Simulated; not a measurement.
# How long does CCSD(T) take for CH2GaNO?

CH2GaNO (SMILES N#[C][GaH][OH]) has 6 atoms, and is taken here as neutral and with spin multiplicity 1. A run at the CCSD(T)/def2-TZVPP level (169 basis functions) needed 74 s, on 2 threads of an AMD EPYC 7R43 (Zen 3). Every run below took under five minutes.

Neighbour distances include: Ga–O 1.77 Å, Ga–C 1.93 Å, C–N 1.15 Å, Ga–H 1.55 Å. Single points, computed with an electronic-structure code. Each one ran with 2 threads of an AMD EPYC 7R43 (Zen 3).

| Method | Basis | Energy (hartree) | Correlation energy (hartree) | HOMO–LUMO gap (eV) | Dipole (D) | Wall time | Notes |
| --- | --- | --- | --- | --- | --- | --- | --- |
| BLYP-D4 | def2-TZVPP (169 functions) | −2094.27390 | – | 5.09 | – | 3.0 s |  |
| revPBE-D4 | def2-TZVPP (169 functions) | −2094.04505 | – | 5.17 | – | 3.2 s |  |
| B97M-V | def2-TZVPP (169 functions) | −2093.82334 | – | 5.60 | – | 9.0 s |  |
| r²SCAN-D4 | def2-TZVPP (169 functions) | −2094.12416 | – | 5.69 | 4.70 | 7.5 s | also forces |
| HSE06-D4 | def2-TZVPP (169 functions) | −2093.77038 | – | 6.65 | – | 5.0 s |  |
| PBE0-D4 | def2-TZVPP (169 functions) | −2093.77910 | – | 7.42 | – | 3.9 s |  |
| r²SCANh-D4 | def2-TZVPP (169 functions) | −2094.10138 | – | 6.54 | – | 6.0 s |  |
| PBE-QIDH | def2-TZVPP (169 functions) | −2093.41785 | – | – | – | 9.5 s | 12 frozen orbitals |
| MP2 | def2-QZVPP (320 functions) | −2092.83021 | −1.08885 | – | – | 24 s | 12 frozen orbitals |
| RPA@PBE | def2-TZVPP (169 functions) | −2092.85153 | −1.22064 | – | – | 9.5 s | 12 frozen orbitals |
| CCSD(T) | def2-TZVPP (169 functions) | −2092.53010 | −0.83671 | – | – | 74 s | 12 frozen orbitals |

At the same numerical settings on the same kind of machine, PBE-QIDH/def2-TZVPP took about 3.2 times as long as BLYP-D4/def2-TZVPP, RPA@PBE/def2-TZVPP about 3.2 times and CCSD(T)/def2-TZVPP about 25 times. No ratio to BLYP-D4/def2-TZVPP is drawn for r²SCAN-D4/def2-TZVPP or MP2/def2-QZVPP, since the runs differ in settings.

The CCSD(T)/def2-TZVPP run was launched with `dft run in.yaml --threads 2 --pin off --events-out ev --progress --plain --max-ram 4352MiB`.

Each time is the wall time of a single run on a shared host, where other jobs can slow it. The times of the program are those of a development build of December 2026. Unless noted, its times include a search for a lower state from other starts. The results hold for the settings shown, and need not be converged.
